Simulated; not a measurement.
# CH5ClSi at 3 levels of theory: results, times and hardware

CH5ClSi has 8 atoms, and is taken here as neutral and with spin multiplicity 1. A geometry optimisation at the B3LYP-D4/def2-SVP level (75 basis functions) took 34 s, on 1 thread of an Arm Neoverse V2. Every run below took under a minute.

Neighbour distances: Si–C 1.91 Å, Cl–H 1.31 Å, Si–H 1.53 Å, C–H 1.09 Å. No bond of normal length joins CH4Si and HCl, which come within 1.62 Å. Single points, computed with an electronic-structure code. Hardware for each run: 1 thread of an Intel Xeon at 2.5 GHz (Skylake/Cascade Lake).
- r²SCAN-D4 (def2-SVP, 75 functions; no search from other starts): 2.5 s; energy −790.38414 hartree
- HF (STO-3G, 28 functions): 0.33 s; energy −780.40263 hartree

No ratio is drawn from the two times, since the runs differ in settings.

Neighbour distances at the start: Si–C 1.91 Å, Cl–H 1.34 Å, Si–H 1.53 Å, C–H 1.10 to 1.11 Å. No bond of normal length joins CH4Si and HCl, which come within 2.66 Å. Geometry optimisation, run with an electronic-structure code. Settings: def2-SVP (75 functions). B3LYP-D4 took 34 s on 1 thread of an Arm Neoverse V2. Result: energy −790.52467 hartree, dipole 1.22 D.

The B3LYP-D4/def2-SVP run was launched with `dft run input.yaml --threads 1 --pin off --max-ram 2048MiB --backend cpu --events-out ev --progress --plain --runs-dir out`.

Times are wall-clock times, each measured once on a host shared with other jobs, which makes it rough. The program was a development build of December 2026, and later builds may differ in speed. Unless noted, its times include a search for a lower state from other starts. Results belong to these settings; their convergence is not shown here.
